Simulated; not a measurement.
# HfC5: results and run times by method

The system is a crystal of composition HfC5. A run at the r²SCAN level (6 atoms, 12×12×10 k mesh) needed 66 s, on 1 thread of an Intel Xeon at 2.5 GHz (Skylake/Cascade Lake).

Cell: 6 atoms, space group P-62m, edges of 4.596, 4.596 and 3.161 Å, angles of 90°, 90° and 120°, 9.64 Å³ per atom. Single points with forces and stress, computed with an electronic-structure code. Settings: a 12×12×10 k mesh; no spin polarisation. Hardware for each run: 1 thread of an Intel Xeon at 2.5 GHz (Skylake/Cascade Lake).

| Method | Basis | Gap (eV) | Pressure (GPa) | Largest force (eV/Å) | Wall time | Notes |
| --- | --- | --- | --- | --- | --- | --- |
| PBE | PAW, 420 eV | none | 0.0 | 0.002 | 4.5 min | also bands on a path, DOS, Bader charges, populations and fields on a grid |
| r²SCAN | PAW, 500 eV | none | −3.3 | 0.038 | 66 s |  |

No ratio is drawn from the two times, since the runs differ in settings.

The r²SCAN run was launched with `dft run input.yaml --threads 1 --pin off --max-ram 2560MiB --backend cpu --events-out ev --progress --plain --runs-dir out`.

Each time is the wall time of a single run on a shared host, where other jobs can slow it. The program was a development build of December 2026, and later builds may differ in speed. The results hold for the settings shown, and need not be converged.
